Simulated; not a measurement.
# AlNH3ClF2: results and run times by method

AlNH3ClF2 has 8 atoms, and is taken here as neutral and with spin multiplicity 1. A geometry optimisation at the B3LYP/6-31G* level (89 basis functions) needed 22 s, on 2 threads of an Arm Neoverse V1. Every run below took under a minute.

Neighbour distances at the start: Al–Cl 2.19 Å, Al–F 1.64 Å, N–H 1.02 to 1.04 Å. No bond of normal length joins AlClF2 and NH3, which come within 2.58 Å. Geometry optimisation, run with an electronic-structure code. Settings: 6-31G* (89 functions). B3LYP took 22 s on 2 threads of an Arm Neoverse V1. Result: energy −959.14341 hartree, dipole 6.57 D.

Neighbour distances at the start: Al–Cl 2.19 Å, Al–F 1.66 Å, N–H 1.03 Å. No bond of normal length joins AlClF2 and NH3, which come within 2.64 Å. Geometry optimisation, computed with an electronic-structure code. Settings: def2-SVP (93 functions). PBE took 17 s on 2 threads of an Arm Neoverse V2. Result: energy −958.13748 hartree, dipole 6.36 D.

The B3LYP/6-31G* run was launched with `dft run input.yaml --threads 2 --pin off --max-ram 3072MiB --backend cpu --events-out ev --progress --plain --runs-dir out`.

Each time is the wall time of a single run on a host shared with other jobs, which makes it rough. The times of the program are those of a development build of December 2026. Unless noted, its times include a search for a lower state from other starts. The results hold for the settings shown, and need not be converged.
